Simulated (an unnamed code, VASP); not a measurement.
# How long does G₀W₀@PBE take for Al2O3?

The system is a crystal of composition Al2O3. A run at the G₀W₀@PBE level (5 atoms, 6×6×2 k mesh) finished in 20 s in the unnamed code, on one NVIDIA H100 GPU and 2 threads of an AMD EPYC 7R13 (Zen 3).

Cell: 5 atoms, space group P-6m2, edges of 2.884, 2.884 and 9.337 Å, angles of 90°, 90° and 120°, 13.45 Å³ per atom. Single points, run with the unnamed code. Settings: no spin polarisation.

| Method | Basis | k mesh | Gap (eV) | Pressure (GPa) | Largest force (eV/Å) | Wall time | Hardware | Notes |
| --- | --- | --- | --- | --- | --- | --- | --- | --- |
| PBE-D3(BJ) | PAW, 420 eV | 6×6×2 | 4.79 | −1.7 | 0.105 | 1.8 s | 1 thread, Arm Neoverse V1 | also forces and stress |
| r²SCAN | PAW, 500 eV | 11×11×3 | 5.63 | −4.5 | 0.394 | 16 s | 1 thread, Intel Xeon at 2.3 GHz | also forces, stress and bands on a path |
| HSE06 | PAW, 420 eV | 8×8×2 | 6.54 | −5.1 | 0.433 | 79 s | 1 × NVIDIA H100 + 2 threads, AMD EPYC 7R13 (Zen 3) | also forces, stress and bands on a path |
| PBE0 | PAW, 420 eV | 8×8×2 | 7.29 | −5.1 | 0.443 | 47 s | 1 × NVIDIA H100 + 2 threads, AMD EPYC 7R13 (Zen 3) | also forces, stress and bands on a path |
| G₀W₀@HSE06 | PAW, 420 eV | 6×6×2 | 8.25 | – | – | 40 s | 1 × NVIDIA H100 + 2 threads, AMD EPYC 7R13 (Zen 3) | 152 empty bands; screening to 100 eV; contour deformation |
| G₀W₀@PBE | PAW, 420 eV | 6×6×2 | 7.65 | – | – | 20 s | 1 × NVIDIA H100 + 2 threads, AMD EPYC 7R13 (Zen 3) | 338 empty bands; screening to 170 eV; contour deformation |
| G₀W₀@PBEsol | PAW, 420 eV | 6×6×2 | 7.70 | – | – | 9.9 s | 1 × NVIDIA H100 + 2 threads, AMD EPYC 7R13 (Zen 3) | 338 empty bands; screening to 170 eV; contour deformation |

No ratio to PBE-D3(BJ) is drawn for the higher levels, since the runs differ in hardware and settings. The 8.25 eV of G₀W₀@HSE06 is a quasiparticle gap; its starting point has 6.53 eV.

The cell is the same as above. Single points, computed with VASP 6.6.1. Settings: no spin polarisation.

| Method | Basis | k mesh | Gap (eV) | Pressure (GPa) | Largest force (eV/Å) | Hardware | Notes |
| --- | --- | --- | --- | --- | --- | --- | --- |
| PBE-D3(BJ) | PAW (Al, O), 520 eV | 6×6×2 | 4.77 | −1.7 | 0.069 | 1 MPI rank, AMD EPYC 9R45 (Zen 5) | also forces, stress and fields on a grid |
| r²SCAN | PAW (Al, O), 660 eV | 4×4×1 | 5.68 | −4.9 | 0.454 | 1 MPI rank, Intel Xeon Platinum 8259CL (Cascade Lake) | also forces and stress |
| PBE0 | PAW (Al, O), 520 eV | 6×6×2 | 7.26 | −4.9 | 0.458 | 4 MPI ranks, Intel Xeon Platinum 8488C (Sapphire Rapids) | PRECFOCK = Fast; also forces, stress and bands on a path |
| evGW₀@LDA | PAW (Al_GW, O_GW), 500 eV | 4×4×1 | 8.27 | – | – | 4 MPI ranks, Intel Xeon Platinum 8488C (Sapphire Rapids) | 292 bands; screening to 150 eV; 4 iterations; PRECFOCK = Fast |

The gap is 2.49 eV wider with PBE0 than with PBE-D3(BJ). The 8.27 eV of evGW₀@LDA is a quasiparticle gap; its starting point has 4.82 eV.

The starting cell is the same as above. Relaxations of cell and atoms, computed with the unnamed code. Settings: an 11×11×3 k mesh; no spin polarisation. Each one ran with 1 thread of an Intel Xeon at 2.3 GHz.

| Method | Basis | Relaxed volume (Å³/atom) | Gap (eV) | Wall time |
| --- | --- | --- | --- | --- |
| PBE | PAW, 420 eV | 13.40 | 4.78 | 13 s |
| r²SCAN | PAW, 500 eV | 10.82 | 5.66 | 97 s |

No ratio is drawn from the two times, since the runs differ in settings.

The r²SCAN (unnamed code, relaxation) run was launched with `dft run input.yaml --threads 1 --pin off --max-ram 3584MiB --backend cpu --events-out ev --progress --plain --runs-dir out`.

Times are wall-clock times, each measured once on a shared host, where other jobs can slow it. Other jobs may have used the GPU too. The unnamed code was a development build of December 2026, and later builds may differ in speed. Gaps are read on the k mesh, which can miss the band edges. Results belong to these settings; their convergence is not shown here.
